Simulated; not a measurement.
# What PBE and HSE06 cost for Ga36N36H

The system is a supercell of composition Ga36N36H. A run at the HSE06 level (73 atoms, 1×1×1 shifted k mesh) took 68 s, on one NVIDIA H100 GPU and 4 threads of an AMD EPYC 7R13 (Zen 3), building on an earlier run. Every run below took under five minutes.

Cell: 73 atoms, edges of 9.656, 9.656 and 10.487 Å, angles of 90°, 90° and 120°, 11.60 Å³ per atom. Single points with forces, run with an electronic-structure code. Settings: spin-polarised; total moment held. Hardware for each run: one NVIDIA H100 GPU and 4 threads of an AMD EPYC 7R13 (Zen 3).

| Method | Basis | k mesh | Gap (eV) | Largest force (eV/Å) | Net moment (μB) | Wall time | Notes |
| --- | --- | --- | --- | --- | --- | --- | --- |
| PBE | PAW (an earlier set), 420 eV | 2×2×2 shifted | 1.09 | 0.039 | 1.00 | 19 s | started from an earlier run; also populations, field gradients and analysis of states |
| r²SCAN | PAW (an earlier set), 500 eV | 2×2×2 shifted | 1.75 | 0.099 | 1.00 | 8.6 s |  |
| HSE06 | PAW (an earlier set), 420 eV | 1×1×1 shifted | 2.60 | 0.161 | 1.00 | 68 s | started from an earlier run; also populations, field gradients and analysis of states |

No ratio to PBE is drawn for r²SCAN or HSE06, since the runs differ in settings.

Times are wall-clock times, each measured once on a host shared with other jobs, which makes it rough. Other jobs may have used the GPU too. The program was a development build of December 2026, and later builds may differ in speed. With spin, its times can include a search for a lower state. Gaps lie between the cell's highest filled and lowest empty level on the k mesh. The 1×1×1 mesh is coarse, and a denser one would cost more. The results hold for the settings shown, and need not be converged.
